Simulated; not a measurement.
# The cost of calculations on CaAl15N15

The system is a supercell of composition CaAl15N15 with a charge of +1 per cell. A run at the HSE06 level (31 atoms, 1×1×1 shifted k mesh) took 47 s, on one NVIDIA H100 GPU and 2 threads of an AMD EPYC 7R13 (Zen 3), building on an earlier run. Every run below took under a minute.

Cell: 31 atoms, edges of 6.260, 6.260 and 10.036 Å, angles of 90°, 90° and 120°, 10.99 Å³ per atom. Single points with forces, computed with an electronic-structure code. Settings: a 1×1×1 shifted k mesh; spin-polarised; total moment held. Hardware for each run: one NVIDIA H100 GPU and 2 threads of an AMD EPYC 7R13 (Zen 3).
- LDA (plane waves to 420 eV with PAW): 30 s; gap 0.75 eV, largest force 0.267 eV/Å, net moment 1.00 μB
- PBE (plane waves to 550 eV with PAW): 26 s; gap 1.25 eV, largest force 0.015 eV/Å, net moment 1.00 μB
- r²SCAN (plane waves to 500 eV with PAW): 34 s; gap 1.79 eV, largest force 0.170 eV/Å, net moment 1.00 μB
- HSE06 (plane waves to 420 eV with PAW; started from an earlier run; also populations, field gradients and analysis of states): 47 s; gap 2.24 eV, largest force 0.242 eV/Å, net moment 1.00 μB

No ratio to PBE is drawn for r²SCAN or HSE06, since the runs differ in settings. From LDA to HSE06 the gap goes from 0.75 to 2.24 eV.

Each time is the wall time of a single run on a host shared with other jobs, which makes it rough. Other jobs may have used the GPU too. The program was a development build of December 2026, and later builds may differ in speed. With spin, its times can include a search for a lower state. Gaps lie between the cell's highest filled and lowest empty level on the k mesh. The 1×1×1 mesh is coarse, and a denser one would cost more. The results hold for the settings shown, and need not be converged.
